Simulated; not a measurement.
# The cost of calculations on Ga32AlP32

The system is a supercell of composition Ga32AlP32. A run at the HSE06 level (65 atoms, 1×1×1 shifted k mesh) took 85 s, on one NVIDIA H100 GPU and 4 threads of an AMD EPYC 7R13 (Zen 3).

Cell: 65 atoms, edges of 10.877 Å, angles of 90°, 19.80 Å³ per atom. Single point with forces, populations and analysis of states, run with an electronic-structure code. Settings: plane waves to 420 eV with PAW; a 1×1×1 shifted k mesh; spin-polarised; symmetry off. HSE06 took 85 s on one NVIDIA H100 GPU and 4 threads of an AMD EPYC 7R13 (Zen 3). Result: largest force 0.153 eV/Å.

At one k point in this cell, the results of HSE06 may be off.

Starting cell: 65 atoms, edges of 10.877 Å, angles of 90°, 19.80 Å³ per atom. Its atoms' positions may differ from those above. Relaxation of the atoms, run with an electronic-structure code. Further output: populations. Settings: plane waves to 420 eV with PAW; a 1×1×1 shifted k mesh; spin-polarised; symmetry off. PBEsol took 5.6 s on one NVIDIA GB200 GPU and 8 threads of an Arm Neoverse V2. Result: gap 0.06 eV, net moment 0.94 μB.

The HSE06 run was launched with `dft run in.yaml --threads 4 --pin off --max-ram 61750MiB --runs-dir r --events-out ev --progress --plain --backend cuda --devices 0, --max-vram 37GiB`.

Each time is the wall time of a single run on a shared host, where other jobs can slow it. Other jobs may have used the GPU too. The program was a development build of December 2026, and later builds may differ in speed. With spin, its times can include a search for a lower state. Gaps lie between the cell's highest filled and lowest empty level on the k mesh. Results belong to these settings; their convergence is not shown here.
